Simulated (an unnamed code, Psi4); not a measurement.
GeHSF: results and run times by method

GeHSF (SMILES [F][Ge][SH]) has 4 atoms, and is taken here as neutral and with spin multiplicity 1. A run at the CCSD(T)/def2-QZVPP level (246 basis functions) finished in 1.9 min in the unnamed code, on 4 threads of an Arm Neoverse V1.

Neighbour distances: Ge–S 2.24 Å, Ge–F 1.76 Å, S–H 1.34 Å. Single points, run with the unnamed code. Hardware for each run: 4 threads of an Arm Neoverse V1.

Method      Basis                       Energy (hartree)  Correlation energy (hartree)  HOMO–LUMO gap (eV)  Dipole (D)  Wall time  Notes
LDA         def2-TZVPP (135 functions)  −2570.60385       –                             3.29                –           0.45 s
BLYP-D4     def2-TZVPP (135 functions)  −2575.83245       –                             3.31                –           0.70 s
B97M-V      def2-TZVPP (135 functions)  −2575.23569       –                             3.73                –           2.5 s
r²SCAN-D4   def2-TZVPP (135 functions)  −2575.68785       –                             3.66                2.44        1.9 s      also forces
HSE06-D4    def2-TZVPP (135 functions)  −2575.25964       –                             4.41                –           1.0 s
PBE0-D4     def2-TZVPP (135 functions)  −2575.27030       –                             5.17                –           0.95 s
r²SCAN0-D4  def2-TZVPP (135 functions)  −2575.64630       –                             5.37                –           2.1 s
B2PLYP      def2-TZVPP (135 functions)  −2575.22008       –                             –                   –           1.6 s      15 frozen orbitals
RPA@PBE     def2-TZVPP (135 functions)  −2574.00760       −1.02286                      –                   –           1.5 s      15 frozen orbitals
CCSD(T)     def2-TZVPP (135 functions)  −2573.74041       −0.69839                      –                   –           9.0 s      15 frozen orbitals
CCSD(T)     def2-QZVPP (246 functions)  −2574.08650       −0.98598                      –                   –           1.9 min    15 frozen orbitals

With matching settings and hardware, B2PLYP/def2-TZVPP took about 0.65 times as long as B97M-V/def2-TZVPP, RPA@PBE/def2-TZVPP about 0.61 times and CCSD(T)/def2-TZVPP about 3.7 times. A ratio under one can come from fewer iterations or a quieter host. No ratio to B97M-V/def2-TZVPP is drawn for PBE0-D4/def2-TZVPP or CCSD(T)/def2-QZVPP, because of different settings or a very short run.

Neighbour distances: Ge–S 2.24 Å, Ge–F 1.76 Å, S–H 1.34 Å. Single points, run with Psi4 1.11. Settings: density fitting. Each run used 2 threads of an AMD EPYC (Zen 3).

Method     Basis                       Energy (hartree)  Correlation energy (hartree)  HOMO–LUMO gap (eV)  Dipole (D)  Notes
PBE-D4     def2-TZVPP (135 functions)  −2575.19395       –                             3.34                2.38
r²SCAN-D4  def2-TZVPP (135 functions)  −2575.68775       –                             3.66                2.44
ωB97M-V    def2-TZVPP (135 functions)  −2575.60657       –                             9.19                2.58
MP2        def2-QZVPP (246 functions)  −2574.06074       −0.96034                      –                   –           15 frozen orbitals; density fitting for correlation

No ratio to PBE-D4/def2-TZVPP is drawn for r²SCAN-D4/def2-TZVPP, ωB97M-V/def2-TZVPP or MP2/def2-QZVPP, since the runs differ in settings.

The CCSD(T)/def2-QZVPP run was launched with:
    dft run in.yaml --threads 4 --pin off --events-out ev --progress --plain --max-ram 10444MiB

Times are wall-clock times, each measured once on a shared host, where other jobs can slow it. The unnamed code was a development build of December 2026, and later builds may differ in speed. Unless noted, its times include a search for a lower state from other starts. The results hold for the settings shown, and need not be converged.
